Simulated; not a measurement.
# Ga10P11H28 at 2 levels of theory: results, times and hardware

Ga10P11H28 has 49 atoms, and is taken here with a charge of +1 and with spin multiplicity 3, which need not be its ground state. A run at the PBE0-D4/def2-SVP level (658 basis functions) took 27 s, on one NVIDIA H100 GPU and 4 threads of an AMD EPYC 7R13 (Zen 3).

Neighbour distances: Ga–P 2.34 to 2.49 Å, Ga–H 1.56 to 1.59 Å, P–H 1.43 Å. Single points, computed with an electronic-structure code. Settings: def2-SVP (658 functions); unrestricted; no search from other starts; density fitting. Hardware for each run: one NVIDIA H100 GPU and 4 threads of an AMD EPYC 7R13 (Zen 3).
- PBE-D4 (started from an earlier run): 11 s; energy −23012.20627 hartree
- PBE0-D4: 27 s; energy −23012.95761 hartree

No ratio is drawn from the two times, since the runs differ in settings.

The PBE0-D4 run was launched with `dft run in.yaml --threads 4 --pin off --events-out ev --progress --plain --max-ram 46080MiB --backend cuda --devices 0, --max-vram 37GiB`.

Times are wall-clock times, each measured once on a host shared with other jobs, which makes it rough. Other jobs may have used the GPU too. The program was a development build of December 2026, and later builds may differ in speed. Results belong to these settings; their convergence is not shown here.
